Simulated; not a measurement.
What LDA and CCSD(T) cost for C2H6FN

C2H6FN (SMILES CNCF) has 10 atoms, and is taken here as neutral and with spin multiplicity 1. A run at the CCSD(T)/def2-TZVPP level (208 basis functions) took 72 s, on 2 threads of an AMD EPYC 7B13 (Zen 3). Every run below took under five minutes.

Neighbour distances: C–F 1.41 Å, C–N 1.40 to 1.45 Å, N–H 1.01 Å, C–H 1.09 to 1.10 Å. Single points, run with an electronic-structure code. Each run used 2 threads of an AMD EPYC 7B13 (Zen 3).

Method     Basis                       Energy (hartree)  Correlation energy (hartree)  HOMO–LUMO gap (eV)  Dipole (D)  Wall time  Notes
LDA        def2-TZVPP (208 functions)  −232.67031        –                             6.23                –           1.1 s
BLYP-D4    def2-TZVPP (208 functions)  −234.44868        –                             6.10                –           1.8 s
B97M-V     def2-TZVPP (208 functions)  −234.46062        –                             6.89                –           6.5 s
r²SCAN-D4  def2-TZVPP (208 functions)  −234.38610        –                             7.33                1.42        3.5 s      also forces
HSE06-D4   def2-TZVPP (208 functions)  −234.24387        –                             7.74                –           2.7 s
LC-ωPBE    def2-TZVPP (208 functions)  −234.37728        –                             13.41               –           2.3 s
PBE0-D4    def2-TZVPP (208 functions)  −234.25606        –                             8.52                –           2.5 s
B2PLYP     def2-TZVPP (208 functions)  −234.33554        –                             –                   –           4.2 s      4 frozen orbitals
MP2        def2-QZVPP (408 functions)  −234.09079        −0.87448                      –                   –           19 s       4 frozen orbitals
RPA@PBE    def2-TZVPP (208 functions)  −234.46408        −1.30326                      –                   –           4.9 s      4 frozen orbitals
CCSD(T)    def2-TZVPP (208 functions)  −234.07774        −0.87237                      –                   –           72 s       4 frozen orbitals

At the same numerical settings on the same kind of machine, B2PLYP/def2-TZVPP took about 3.7 times as long as LDA/def2-TZVPP, RPA@PBE/def2-TZVPP about 4.3 times and CCSD(T)/def2-TZVPP about 63 times. No ratio to LDA/def2-TZVPP is drawn for r²SCAN-D4/def2-TZVPP or MP2/def2-QZVPP, since the runs differ in settings.

The CCSD(T)/def2-TZVPP run was launched with:
    dft run in.yaml --threads 2 --pin off --events-out ev --progress --plain --max-ram 4352MiB

Each time is the wall time of a single run on a shared host, where other jobs can slow it. The program was a development build of December 2026, and later builds may differ in speed. Unless noted, its times include a search for a lower state from other starts. Results belong to these settings; their convergence is not shown here.
